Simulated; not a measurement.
Mo18AsHS35 at 3 levels of theory: results, times and hardware

The system is a supercell of composition Mo18AsHS35 with a charge of −1 per cell. A run at the HSE06 level (55 atoms, 1×1×1 shifted k mesh) needed 4.2 min, on 8 threads of an Intel Xeon 6975P-C (Granite Rapids), building on an earlier run.

Cell: 55 atoms, edges of 9.367, 9.367 and 12.083 Å, angles of 90°, 90° and 120°, 16.69 Å³ per atom. Single points with forces, computed with an electronic-structure code. Settings: a 1×1×1 shifted k mesh; spin-polarised; total moment held. Each one ran with 8 threads of an Intel Xeon 6975P-C (Granite Rapids).

Method  Basis                         Gap (eV)  Largest force (eV/Å)  Net moment (μB)  Wall time  Notes
PBE     PAW (an earlier set), 550 eV  0.04      0.029                 1.00             16 s
r²SCAN  PAW (an earlier set), 500 eV  0.06      0.438                 1.00             27 s
HSE06   PAW (an earlier set), 420 eV  –         0.578                 –                4.2 min    started from an earlier run; also populations, field gradients and analysis of states

No ratio to PBE is drawn for r²SCAN or HSE06, since the runs differ in settings. At one k point in this cell, the results of HSE06 may be off.

The HSE06 run was launched with:
    dft run input.yaml --threads 8 --pin off --max-ram 18841MiB --backend cpu --events-out ev --progress --plain --runs-dir out

Times are wall-clock times, each measured once on a host shared with other jobs, which makes it rough. The times of the program are those of a development build of December 2026. With spin, its times can include a search for a lower state. Gaps lie between the cell's highest filled and lowest empty level on the k mesh. The 1×1×1 mesh is coarse, and a denser one would cost more. The results hold for the settings shown, and need not be converged.
